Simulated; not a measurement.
The cost of calculations on C2H5GeO

C2H5GeO (SMILES [CH2][CH2][Ge][OH]) has 9 atoms, and is taken here as neutral and with spin multiplicity 2. A run at the r²SCAN-D4/def2-SVP level (99 basis functions) needed 8.8 s, on 2 threads of an Intel Xeon at 2.5 GHz (Skylake/Cascade Lake).

Neighbour distances include: Ge–O 1.75 Å, Ge–C 2.22 Å, C–C 1.42 Å, O–H 0.96 Å. Single points, run with an electronic-structure code. Settings: unrestricted. Each one ran with 2 threads of an Intel Xeon at 2.5 GHz (Skylake/Cascade Lake).

Method     Basis                    Energy (hartree)  Wall time  Notes
r²SCAN-D4  def2-SVP (99 functions)  −2230.92428       8.8 s      no search from other starts
HF         STO-3G (38 functions)    −2203.22456       3.6 s

No cost ratio is given, since the runs differ in settings. A busy host probably lengthened the run of HF/STO-3G.

The r²SCAN-D4/def2-SVP run was launched with:
    dft run input.yaml --threads 2 --pin off --max-ram 4350MiB --events-out events.jsonl --progress --plain --runs-dir runs

Each time is the wall time of a single run on a shared host, where other jobs can slow it. The times of the program are those of a development build of December 2026. Unless noted, its times include a search for a lower state from other starts. The results hold for the settings shown, and need not be converged.
